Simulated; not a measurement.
# How long does r²SCAN take for AgSnNH4Cl?

AgSnNH4Cl has 8 atoms, and is taken here with a charge of +1 and with spin multiplicity 1. A run at the r²SCAN-D4/def2-SVP level (109 basis functions) took 2.3 s, on 2 threads of an Arm Neoverse V2. Every run below took under ten seconds.

Neighbour distances include: Ag–Sn 3.29 Å, Ag–Cl 2.40 Å, Sn–N 2.00 Å, Ag–N 2.01 Å. Single points, computed with an electronic-structure code. Each run used 2 threads of an Arm Neoverse V2.
- r²SCAN-D4 (def2-SVP, 109 functions; no search from other starts; core potential): 2.3 s; energy −878.17839 hartree
- HF (STO-3G, 72 functions): 1.4 s; energy −11620.36115 hartree

No cost ratio is given, since the runs differ in settings.

The r²SCAN-D4/def2-SVP run was launched with `dft run input.yaml --threads 2 --pin off --max-ram 4350MiB --events-out events.jsonl --progress --plain --runs-dir runs`.

Times are wall-clock times, each measured once on a host shared with other jobs, which makes it rough. The program was a development build of December 2026, and later builds may differ in speed. Unless noted, its times include a search for a lower state from other starts. Results belong to these settings; their convergence is not shown here.
